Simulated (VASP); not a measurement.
How long does r²SCAN take for Si4S?

The system is a crystal of composition Si4S. A run at the r²SCAN level (5 atoms, 12×12×12 k mesh) took 1.7 h in VASP, with 1 MPI rank on an Intel Xeon (Emerald Rapids).

Cell: 5 atoms, space group R-3m, edges of 8.436 Å, angles of 26.8°, 21.49 Å³ per atom. Single points with forces and stress, run with VASP 6.6.1. Settings: a 12×12×12 k mesh; no spin polarisation.

Method  Basis                Gap (eV)  Pressure (GPa)  Largest force (eV/Å)  Wall time  Hardware                                               Notes
PBE     PAW (S, Si), 520 eV  none      −0.1            0.029                 40 min     1 MPI rank, Intel Xeon Platinum 8259CL (Cascade Lake)  also fields on a grid
r²SCAN  PAW (S, Si), 550 eV  none      −1.9            0.145                 1.7 h      1 MPI rank, Intel Xeon (Emerald Rapids)

No ratio is drawn from the two times, since the runs differ in hardware and settings. The time of r²SCAN includes a first step with PBE, which took 24 min.

Each step of the r²SCAN run was launched with:
    mpirun -np 1 vasp_std > vasp.out

Each time is the wall time of a single run on a host shared with other jobs, which makes it rough. Results belong to these settings; their convergence is not shown here.
